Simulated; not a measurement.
# Si47O95Cl: results and run times by method

The system is a supercell of composition Si47O95Cl with a charge of −3 per cell. A run at the HSE06 level (143 atoms, 1×1×1 k mesh) took 7.5 min, on 8 threads of an Intel Xeon Platinum 8488C (Sapphire Rapids), building on an earlier run. Every run below took under ten minutes.

Cell: 143 atoms, edges of 11.362, 14.372 and 14.189 Å, angles of 90°, 90° and 108.4°, 15.37 Å³ per atom. Single points with forces, computed with an electronic-structure code. Settings: no spin polarisation. Each one ran with 8 threads of an Intel Xeon Platinum 8488C (Sapphire Rapids).

| Method | Basis | k mesh | Gap (eV) | Largest force (eV/Å) | Wall time | Notes |
| --- | --- | --- | --- | --- | --- | --- |
| PBE | PAW (an earlier set), 420 eV | 2×2×2 shifted | 3.04 | 0.027 | 3.2 min | started from an earlier run; also populations and analysis of states |
| r²SCAN | PAW (an earlier set), 500 eV | 1×1×1 | 3.30 | 0.671 | 41 s |  |
| HSE06 | PAW (an earlier set), 420 eV | 1×1×1 | 4.37 | 0.888 | 7.5 min | started from an earlier run; also populations and analysis of states |

No ratio to PBE is drawn for r²SCAN or HSE06, since the runs differ in settings.

The HSE06 run was launched with `dft run input.yaml --threads 8 --pin off --max-ram 19783MiB --backend cpu --events-out ev --progress --plain --runs-dir out`.

Each time is the wall time of a single run on a host shared with other jobs, which makes it rough. The times of the program are those of a development build of December 2026. Gaps lie between the cell's highest filled and lowest empty level on the k mesh. The results hold for the settings shown, and need not be converged.
